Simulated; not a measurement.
How long does CCSD(T) take for AlSiH7SO?

AlSiH7SO (SMILES [SiH3][O][AlH2-][SH2+]) has 11 atoms, and is taken here as neutral and with spin multiplicity 1. A run at the CCSD(T)/def2-SVP level (103 basis functions) needed 5.1 s, on 2 threads of an Arm Neoverse V1. Every run below took under ten seconds.

Neighbour distances include: Al–S 2.64 Å, Si–O 1.64 Å, Al–O 1.73 Å, S–H 1.35 Å. Single points, run with an electronic-structure code. Each one ran with 2 threads of an Arm Neoverse V1.

Method   Basis                       Energy (hartree)  Correlation energy (hartree)  HOMO–LUMO gap (eV)  Dipole (D)  Wall time  Notes
PBE0     def2-TZVPD (235 functions)  −1009.23258       –                             6.99                3.02        9.6 s      also forces
MP2      def2-TZVPP (255 functions)  −1008.13435       −0.64523                      –                   –           5.7 s      16 frozen orbitals
CCSD(T)  def2-SVP (103 functions)    −1007.63470       −0.57294                      –                   –           5.1 s      16 frozen orbitals

No ratio to PBE0/def2-TZVPD is drawn for MP2/def2-TZVPP or CCSD(T)/def2-SVP, since the runs differ in settings.

Another geometry was used too. Neighbour distances include: Al–S 2.51 Å, Si–O 1.63 Å, Al–O 1.68 Å, S–H 1.33 Å. Single point, computed with an electronic-structure code. Settings: def2-SVP (103 functions); no search from other starts. r²SCAN-D4 took 2.2 s on 2 threads of an Arm Neoverse V1. Result: energy −1009.14762 hartree.

The CCSD(T)/def2-SVP run was launched with:
    dft run input.yaml --threads 2 --pin off --max-ram 4350MiB --events-out events.jsonl --progress --plain --runs-dir runs

Times are wall-clock times, each measured once on a host shared with other jobs, which makes it rough. The times of the program are those of a development build of December 2026. Unless noted, its times include a search for a lower state from other starts. The results hold for the settings shown, and need not be converged.
